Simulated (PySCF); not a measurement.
# The cost of calculations on C10H15ClO2

C10H15ClO2 (SMILES CC1(C)CCC(Cl)C2OC(=O)CC21) has 28 atoms, and is taken here as neutral and with spin multiplicity 1. An NMR calculation at the B3LYP/pcSseg-1 level (303 basis functions) needed 2.1 min in PySCF, on 1 thread of an Intel Xeon Platinum 8259CL (Cascade Lake). Every run below took under five minutes.

Neighbour distances: C–Cl 1.79 Å, C–O 1.19 to 1.42 Å, C–C 1.52 to 1.54 Å, C–H 1.09 to 1.10 Å. NMR calculations, run with PySCF 2.14.0 (with in-house routines). Settings: pcSseg-1 (303 functions); density fitting. Each run used 1 thread of an Intel Xeon Platinum 8259CL (Cascade Lake).

| Method | Mean C shielding (ppm) | Mean H shielding (ppm) | HOMO–LUMO gap (eV) | Wall time | Notes |
| --- | --- | --- | --- | --- | --- |
| PBE | 123.0 | 29.81 | 5.27 | 3.8 min |  |
| B3LYP | 122.3 | 30.05 | 7.47 | 2.1 min |  |
| PBE0 | 128.9 | 29.95 | 8.00 | 2.5 min | also fields on a grid |

With matching settings and hardware, B3LYP took about 0.56 times as long as PBE. A ratio under one can come from fewer iterations or a quieter host. No ratio to PBE is drawn for PBE0, since the runs differ in settings.

Times are wall-clock times, each measured once on a shared host, where other jobs can slow it. Results belong to these settings; their convergence is not shown here.
